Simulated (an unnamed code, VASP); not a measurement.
# What r²SCAN cost for KLuS2

The system is a crystal of composition KLuS2. A relaxation of cell and atoms at the r²SCAN+rVV10 level (8 atoms, 4×4×4 k mesh) finished in 99 s in the unnamed code, on 4 threads of an Arm Neoverse V1.

Starting cell: 8 atoms, space group I-42d, edges of 6.969 Å, angles of 118.2°, 118.2° and 93.1°, 30.66 Å³ per atom. Relaxation of cell and atoms, run with the unnamed code. Settings: plane waves to 500 eV with PAW; a 4×4×4 k mesh; no spin polarisation. r²SCAN+rVV10 took 99 s on 4 threads of an Arm Neoverse V1. Result: relaxed volume 30.19 Å³/atom, gap 3.56 eV.

The cell is the same as at the start above. Single point with forces, stress and fields on a grid, run with VASP 6.6.1. Settings: plane waves to 600 eV with PAW (K_sv, Lu, S); a 6×6×6 k mesh; no spin polarisation; PBEsol. Result: gap 3.13 eV, pressure 0.2 GPa, largest force 0.025 eV/Å.

A busy host probably lengthened the run of PBEsol.

The r²SCAN+rVV10 run was launched with `dft run input.yaml --threads 4 --pin off --max-ram 4608MiB --backend cpu --events-out ev --progress --plain --runs-dir out`.

Times are wall-clock times, each measured once on a shared host, where other jobs can slow it. The unnamed code was a development build of December 2026, and later builds may differ in speed. Gaps are read on the k mesh, which can miss the band edges. The results hold for the settings shown, and need not be converged.
